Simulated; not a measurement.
# The cost of calculations on C2H5BFN

C2H5BFN (SMILES BC=C(N)F) has 10 atoms, and is taken here as neutral and with spin multiplicity 1. A run at the CCSD(T)/def2-TZVPP level (225 basis functions) needed 2.8 min, on 2 threads of an Intel Xeon Platinum 8259CL (Cascade Lake). Every run below took under five minutes.

Neighbour distances include: C–F 1.33 Å, C–N 1.34 Å, C–C 1.36 Å, B–C 1.50 Å. Single points, run with an electronic-structure code. Each one ran with 2 threads of an Intel Xeon Platinum 8259CL (Cascade Lake).

| Method | Basis | Energy (hartree) | Correlation energy (hartree) | HOMO–LUMO gap (eV) | Dipole (D) | Wall time | Notes |
| --- | --- | --- | --- | --- | --- | --- | --- |
| BLYP-D4 | def2-TZVPP (225 functions) | −258.68911 | – | 3.87 | – | 3.8 s |  |
| revPBE-D4 | def2-TZVPP (225 functions) | −258.68813 | – | 3.92 | – | 3.1 s |  |
| B97M-V | def2-TZVPP (225 functions) | −258.71733 | – | 4.38 | – | 14 s |  |
| r²SCAN-D4 | def2-TZVPP (225 functions) | −258.61351 | – | 4.34 | 5.00 | 9.0 s | also forces |
| BHLYP-D4 | def2-TZVPP (225 functions) | −258.62510 | – | 7.78 | – | 4.3 s |  |
| HSE06-D4 | def2-TZVPP (225 functions) | −258.44816 | – | 5.08 | – | 4.6 s |  |
| PBE0-D4 | def2-TZVPP (225 functions) | −258.46170 | – | 5.85 | – | 6.5 s |  |
| PBE-QIDH | def2-TZVPP (225 functions) | −258.41648 | – | – | – | 13 s | 5 frozen orbitals |
| MP2 | def2-QZVPP (435 functions) | −258.25582 | −0.94050 | – | – | 40 s | 5 frozen orbitals |
| RPA@PBE | def2-TZVPP (225 functions) | −258.65592 | −1.40729 | – | – | 11 s | 5 frozen orbitals |
| CCSD(T) | def2-TZVPP (225 functions) | −258.24369 | −0.93998 | – | – | 2.8 min | 5 frozen orbitals |

With matching settings and hardware, PBE-QIDH/def2-TZVPP took about 3.5 times as long as BLYP-D4/def2-TZVPP, RPA@PBE/def2-TZVPP about 2.9 times and CCSD(T)/def2-TZVPP about 45 times. No ratio to BLYP-D4/def2-TZVPP is drawn for r²SCAN-D4/def2-TZVPP or MP2/def2-QZVPP, since the runs differ in settings.

The CCSD(T)/def2-TZVPP run was launched with `dft run in.yaml --threads 2 --pin off --events-out ev --progress --plain --max-ram 4352MiB`.

Times are wall-clock times, each measured once on a shared host, where other jobs can slow it. The times of the program are those of a development build of December 2026. Unless noted, its times include a search for a lower state from other starts. The results hold for the settings shown, and need not be converged.
